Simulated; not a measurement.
# The cost of calculations on C5H2ClNS

C5H2ClNS (SMILES C#Cc1cnc(Cl)s1) has 10 atoms, and is taken here as neutral and with spin multiplicity 1. A run at the CCSD(T)/def2-SVP level (130 basis functions) finished in 51 s, on 2 threads of an Intel Xeon at 2.5 GHz (Skylake/Cascade Lake). Every run below took under a minute.

Neighbour distances include: C–Cl 1.71 Å, C–S 1.73 to 1.74 Å, C–N 1.29 to 1.36 Å, C–C 1.21 to 1.41 Å. Single points, run with an electronic-structure code. Each one ran with 2 threads of an Intel Xeon at 2.5 GHz (Skylake/Cascade Lake).

| Method | Basis | Energy (hartree) | Correlation energy (hartree) | Wall time | Notes |
| --- | --- | --- | --- | --- | --- |
| MP2 | def2-TZVPP (298 functions) | −1103.32785 | −1.32246 | 33 s | 16 frozen orbitals |
| CCSD(T) | def2-SVP (130 functions) | −1102.57107 | −1.14378 | 51 s | 16 frozen orbitals |

No cost ratio is given, since the runs differ in settings.

Another geometry was used too. Neighbour distances include: C–Cl 1.69 Å, C–S 1.74 to 1.76 Å, C–N 1.28 to 1.35 Å, C–C 1.20 to 1.40 Å. Single point, computed with an electronic-structure code. Settings: def2-SVP (130 functions); no search from other starts. r²SCAN-D4 took 6.0 s on 2 threads of an Intel Xeon at 2.5 GHz (Skylake/Cascade Lake). Result: energy −1104.15163 hartree, HOMO–LUMO gap 3.74 eV.

The CCSD(T)/def2-SVP run was launched with `dft run input.yaml --threads 2 --pin off --max-ram 5220MiB --events-out events.jsonl --progress --plain --runs-dir runs`.

Times are wall-clock times, each measured once on a shared host, where other jobs can slow it. The times of the program are those of a development build of December 2026. Unless noted, its times include a search for a lower state from other starts. Results belong to these settings; their convergence is not shown here.
